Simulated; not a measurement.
# LaPt2: results and run times by method

The system is a crystal of composition LaPt2. A run at the r²SCAN level (6 atoms, 8×8×4 k mesh) took 51 s, on 1 thread of an AMD EPYC 7R43 (Zen 3). Every run below took under five minutes.

Starting cell: 6 atoms, space group P4/nmm, edges of 4.479, 4.479 and 6.653 Å, angles of 90°, 22.25 Å³ per atom. Relaxation of cell and atoms, run with an electronic-structure code. Settings: plane waves to 420 eV with PAW; a 4×4×4 k mesh; no spin polarisation. PBE took 75 s on 1 thread of an AMD EPYC 7R43 (Zen 3). Result: relaxed volume 21.99 Å³/atom, no gap.

Another cell: 6 atoms, space group P4/nmm, edges of 4.221, 4.221 and 7.405 Å, angles of 90°, 21.99 Å³ per atom. Single point with forces and stress, run with an electronic-structure code. Settings: plane waves to 500 eV with PAW; an 8×8×4 k mesh; no spin polarisation. r²SCAN took 51 s on 1 thread of an AMD EPYC 7R43 (Zen 3). Result: no gap, pressure −1.7 GPa, largest force 0.079 eV/Å.

The r²SCAN run was launched with `dft run input.yaml --threads 1 --pin off --max-ram 2560MiB --backend cpu --events-out ev --progress --plain --runs-dir out`.

Each time is the wall time of a single run on a host shared with other jobs, which makes it rough. The times of the program are those of a development build of December 2026. Results belong to these settings; their convergence is not shown here.
